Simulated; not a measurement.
# The cost of calculations on AlSiH2S

AlSiH2S has 5 atoms, and is taken here with a charge of −1 and with spin multiplicity 3, which need not be its ground state. A run at the CCSD(T)/def2-SVPD level (91 basis functions) finished in 5.1 s, on 1 thread of an Arm Neoverse V2. Every run below took under ten seconds.

Neighbour distances: Si–S 2.28 Å, Al–S 2.28 Å, Al–Si 2.62 Å, Al–H 1.61 Å. Single points, run with an electronic-structure code. Settings: unrestricted. Each one ran with 1 thread of an Arm Neoverse V2.

| Method | Basis | Energy (hartree) | Correlation energy (hartree) | Wall time | Notes |
| --- | --- | --- | --- | --- | --- |
| MP2 | def2-TZVPPD (181 functions) | −929.96989 | −0.35252 | 5.7 s | 15 frozen orbitals |
| CCSD(T) | def2-SVPD (91 functions) | −929.64495 | −0.34201 | 5.1 s | 15 frozen orbitals |

No ratio is drawn from the two times, since the runs differ in settings.

The CCSD(T)/def2-SVPD run was launched with `dft run input.yaml --threads 1 --pin off --max-ram 2610MiB --events-out events.jsonl --progress --plain --runs-dir runs`.

Times are wall-clock times, each measured once on a shared host, where other jobs can slow it. The program was a development build of December 2026, and later builds may differ in speed. Unless noted, its times include a search for a lower state from other starts. Results belong to these settings; their convergence is not shown here.
